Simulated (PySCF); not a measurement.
# How long does B3LYP take for CHAgNO?

CHAgNO has 5 atoms, and is taken here with a charge of +1 and with spin multiplicity 1. A run at the B3LYP-D3(BJ)/def2-TZVP level (139 basis functions) took 2.8 s in PySCF, on 1 thread of an Arm Neoverse V2.

Neighbour distances: Ag–N 2.12 Å, C–O 1.26 Å, C–N 1.16 Å, O–H 0.97 Å. Single points, computed with PySCF 2.14.0 (with in-house routines). Settings: def2-TZVP (139 functions); density fitting; core potential. Hardware for each run: 1 thread of an Arm Neoverse V2.
- BLYP-D3(BJ): 5.9 s; energy −315.41486 hartree, HOMO–LUMO gap 3.76 eV
- BP86-D3(BJ): 6.2 s; energy −315.57994 hartree, HOMO–LUMO gap 4.01 eV
- HF: 0.96 s; energy −313.73031 hartree, HOMO–LUMO gap 13.36 eV
- B3LYP-D3(BJ): 2.8 s; energy −315.52654 hartree, HOMO–LUMO gap 5.84 eV
- HSE06: 7.3 s; energy −315.28982 hartree, HOMO–LUMO gap 5.77 eV
- PBE0-D3(BJ): 2.7 s; energy −315.27983 hartree, HOMO–LUMO gap 6.58 eV

With matching settings and hardware, HSE06 took about 1.2 times as long as BLYP-D3(BJ). No ratio to BLYP-D3(BJ) is drawn for B3LYP-D3(BJ) or PBE0-D3(BJ), because of a very short run.

Each time is the wall time of a single run on a host shared with other jobs, which makes it rough. The results hold for the settings shown, and need not be converged.
